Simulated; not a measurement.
# C4H9BO: results and run times by method

C4H9BO (SMILES BC(C)(C)C=O) has 15 atoms, and is taken here as neutral and with spin multiplicity 1. A run at the r²SCAN-D4/def2-SVP level (129 basis functions) took 7.2 s, on 2 threads of an Intel Xeon at 2.5 GHz (Skylake/Cascade Lake). Every run below took under ten seconds.

Neighbour distances include: C–O 1.20 Å, C–C 1.51 to 1.54 Å, B–C 1.59 Å, C–H 1.09 to 1.11 Å. Single points, computed with an electronic-structure code. Hardware for each run: 2 threads of an Intel Xeon at 2.5 GHz (Skylake/Cascade Lake).

| Method | Basis | Energy (hartree) | HOMO–LUMO gap (eV) | Wall time | Notes |
| --- | --- | --- | --- | --- | --- |
| r²SCAN-D4 | def2-SVP (129 functions) | −257.52735 | 3.23 | 7.2 s | no search from other starts |
| HF | STO-3G (39 functions) | −253.03890 | – | 1.4 s |  |

No cost ratio is given, since the runs differ in settings.

The r²SCAN-D4/def2-SVP run was launched with `dft run input.yaml --threads 2 --pin off --max-ram 5220MiB --events-out events.jsonl --progress --plain --runs-dir runs`.

Times are wall-clock times, each measured once on a shared host, where other jobs can slow it. The times of the program are those of a development build of December 2026. Unless noted, its times include a search for a lower state from other starts. Results belong to these settings; their convergence is not shown here.
